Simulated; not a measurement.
Ga4BiP3: results and run times by method

The system is a crystal of composition Ga4BiP3. A run at the HSE06 level (8 atoms, 4×4×4 k mesh) needed 4.5 min, on 4 threads of an Arm Neoverse V2. Every run below took under five minutes.

Cell: 8 atoms, space group R3m, edges of 13.398 Å, angles of 17.2°, 22.89 Å³ per atom. Single points with forces, stress and bands on a path, run with an electronic-structure code. Settings: no spin polarisation. Hardware for each run: 4 threads of an Arm Neoverse V2.

Method  Basis        k mesh  Gap (eV)  Pressure (GPa)  Largest force (eV/Å)  Wall time  Notes
PBE     PAW, 420 eV  8×8×8   none      2.3             0.169                 22 s
r²SCAN  PAW, 500 eV  8×8×8   none      −0.1            0.130                 39 s
HSE06   PAW, 420 eV  4×4×4   none      0.6             0.128                 4.5 min    also fields on a grid

No ratio to PBE is drawn for r²SCAN or HSE06, since the runs differ in settings.

Starting cell: 8 atoms, space group R3m, edges of 13.660 Å, angles of 17°, 23.70 Å³ per atom. Relaxation of cell and atoms, computed with an electronic-structure code. Settings: plane waves to 500 eV with PAW; a 6×6×6 k mesh; no spin polarisation. r²SCAN took 95 s on 4 threads of an Arm Neoverse V2. Result: relaxed volume 22.89 Å³/atom, no gap.

The HSE06 run was launched with:
    dft run input.yaml --threads 4 --pin off --max-ram 5529MiB --backend cpu --events-out ev --progress --plain --runs-dir out

Each time is the wall time of a single run on a host shared with other jobs, which makes it rough. The program was a development build of December 2026, and later builds may differ in speed. The 4×4×4 mesh is coarse, and a denser one would cost more. Results belong to these settings; their convergence is not shown here.
